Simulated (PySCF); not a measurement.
What OPBE and B3LYP cost for C4H8NO

C4H8NO (SMILES [CH2]N(C)C(C)=O) has 14 atoms, and is taken here as neutral and with spin multiplicity 2. A run at the B3LYP-D3(BJ)/def2-TZVP level (234 basis functions) finished in 29 s in PySCF, on 1 thread of an Arm Neoverse V2. Every run below took under a minute.

Neighbour distances: C–O 1.22 Å, C–N 1.37 to 1.45 Å, C–C 1.51 Å, C–H 1.09 to 1.10 Å. Single points, computed with PySCF 2.14.0 (with in-house routines). Settings: def2-TZVP (234 functions); unrestricted; density fitting. Each run used 1 thread of an Arm Neoverse V2.

Method        Energy (hartree)  Dipole (D)  Wall time
OPBE          −287.15208        2.69        37 s
B3LYP-D3(BJ)  −287.31120        2.81        29 s
HSE06         −286.97612        2.85        46 s
PBE0-D3(BJ)   −286.95970        2.84        29 s

With matching settings and hardware, PBE0-D3(BJ) took about 0.78 times as long as OPBE. A ratio under one can come from fewer iterations or a quieter host. No ratio to OPBE is drawn for B3LYP-D3(BJ), because of possibly different loads on the hosts.

Times are wall-clock times, each measured once on a shared host, where other jobs can slow it. Results belong to these settings; their convergence is not shown here.
